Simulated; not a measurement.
# GaP2H5: results and run times by method

GaP2H5 has 8 atoms, and is taken here as neutral and with spin multiplicity 1. A run at the CCSD(T)/def2-TZVPP level (202 basis functions) took 61 s, on 2 threads of an Arm Neoverse V2. Every run below took under five minutes.

Neighbour distances: Ga–P 2.36 to 2.57 Å, P–P 2.24 Å, Ga–H 1.56 Å, P–H 1.41 to 1.42 Å. Single points, computed with an electronic-structure code. Hardware for each run: 2 threads of an Arm Neoverse V2.

| Method | Basis | Energy (hartree) | Correlation energy (hartree) | HOMO–LUMO gap (eV) | Dipole (D) | Wall time | Notes |
| --- | --- | --- | --- | --- | --- | --- | --- |
| BLYP-D4 | def2-TZVPP (202 functions) | −2610.64588 | – | 3.95 | – | 2.3 s |  |
| revPBE-D4 | def2-TZVPP (202 functions) | −2610.33048 | – | 4.06 | – | 2.2 s |  |
| B97M-V | def2-TZVPP (202 functions) | −2610.04052 | – | 4.41 | – | 12 s |  |
| r²SCAN-D4 | def2-TZVPP (202 functions) | −2610.51607 | – | 4.48 | 1.35 | 6.0 s | also forces |
| CAM-B3LYP-D4 | def2-TZVPP (202 functions) | −2610.70816 | – | 7.92 | – | 3.8 s |  |
| HSE06-D4 | def2-TZVPP (202 functions) | −2610.05460 | – | 5.05 | – | 3.7 s |  |
| PBE0-D4 | def2-TZVPP (202 functions) | −2610.07005 | – | 5.80 | – | 3.4 s |  |
| PBE-QIDH | def2-TZVPP (202 functions) | −2609.55156 | – | – | – | 6.0 s | 19 frozen orbitals |
| MP2 | def2-QZVPP (379 functions) | −2608.52927 | −0.82709 | – | – | 19 s | 19 frozen orbitals |
| RPA@PBE | def2-TZVPP (202 functions) | −2608.54226 | −0.96329 | – | – | 4.5 s | 19 frozen orbitals |
| CCSD(T) | def2-TZVPP (202 functions) | −2608.26488 | −0.62279 | – | – | 61 s | 19 frozen orbitals |

On like hardware and at like settings, PBE-QIDH/def2-TZVPP took about 2.6 times as long as BLYP-D4/def2-TZVPP, RPA@PBE/def2-TZVPP about 1.9 times and CCSD(T)/def2-TZVPP about 27 times. No ratio to BLYP-D4/def2-TZVPP is drawn for r²SCAN-D4/def2-TZVPP or MP2/def2-QZVPP, since the runs differ in settings.

The CCSD(T)/def2-TZVPP run was launched with `dft run in.yaml --threads 2 --pin off --events-out ev --progress --plain --max-ram 4352MiB`.

Each time is the wall time of a single run on a host shared with other jobs, which makes it rough. The times of the program are those of a development build of December 2026. Unless noted, its times include a search for a lower state from other starts. The results hold for the settings shown, and need not be converged.
